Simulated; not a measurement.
# What ωB97X-V and MP2 cost for CH7AlO3Si

CH7AlO3Si has 13 atoms, and is taken here with a charge of −1 and with spin multiplicity 2. A run at the MP2/pcseg-2 level (286 basis functions) took 8.6 s, on one NVIDIA H100 GPU and 2 threads of an AMD EPYC 7R13 (Zen 3). Every run below took under ten seconds.

Neighbour distances include: Si–O 1.65 Å, Al–O 1.61 to 1.73 Å, C–O 1.43 Å, Si–H 1.47 to 1.53 Å. The geometry need not be a minimum. Single point with forces, computed with an electronic-structure code. Settings: cc-pVTZ (286 functions); restricted open-shell; no search from other starts; density fitting. ωB97X-V took 3.8 s on one NVIDIA H100 GPU and 2 threads of an AMD EPYC 7R13 (Zen 3). Result: energy −799.99799 hartree.

Another geometry was used too. Neighbour distances include: Si–O 1.70 Å, Al–O 1.76 to 1.77 Å, C–O 1.47 Å, Si–H 1.56 Å. The geometry need not be a minimum. Single point with forces, computed with an electronic-structure code. Settings: pcseg-2 (286 functions); unrestricted. MP2 (14 frozen orbitals) took 8.6 s on one NVIDIA H100 GPU and 2 threads of an AMD EPYC 7R13 (Zen 3). Result: energy −798.73341 hartree, correlation energy −1.10898 hartree.

The MP2/pcseg-2 run was launched with `dft run in.yaml --threads 2 --pin off --events-out ev --progress --plain --max-ram 20480MiB --backend cuda --devices 0, --max-vram 18GiB`.

Each time is the wall time of a single run on a shared host, where other jobs can slow it. Other jobs may have used the GPU too. The program was a development build of December 2026, and later builds may differ in speed. Unless noted, its times include a search for a lower state from other starts. The results hold for the settings shown, and need not be converged.
